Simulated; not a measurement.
# What PBE and CCSD(T) cost for Al2NH5

Al2NH5 has 8 atoms, and is taken here as neutral and with spin multiplicity 1. A run at the CCSD(T)/def2-TZVPP level (185 basis functions) needed 17 s, on 2 threads of an Arm Neoverse V2. Every run below took under a minute.

Neighbour distances: Al–Al 2.64 Å, Al–N 1.73 to 1.85 Å, Al–H 1.57 to 1.65 Å, N–H 1.00 Å. Single points, computed with an electronic-structure code. Settings: def2-TZVPP (185 functions). Each one ran with 2 threads of an Arm Neoverse V2.
- PBE-D4: 1.5 s; energy −542.33728 hartree
- r²SCAN-D4: 3.1 s; energy −542.60135 hartree
- B3LYP-D4: 2.2 s; energy −542.74929 hartree
- PBE0-D4: 2.2 s; energy −542.39027 hartree, HOMO–LUMO gap 5.97 eV
- ωB97M-V: 7.0 s; energy −542.62157 hartree
- CCSD(T) (11 frozen orbitals): 17 s; energy −541.70500 hartree, correlation energy −0.43525 hartree

At the same numerical settings on the same kind of machine, r²SCAN-D4 took about 2.0 times as long as PBE-D4, ωB97M-V about 4.7 times and CCSD(T) about 11 times.

The CCSD(T) run was launched with `dft run in.yaml --threads 2 --pin off --events-out ev --progress --plain --max-ram 4352MiB`.

Each time is the wall time of a single run on a host shared with other jobs, which makes it rough. The program was a development build of December 2026, and later builds may differ in speed. Unless noted, its times include a search for a lower state from other starts. The results hold for the settings shown, and need not be converged.
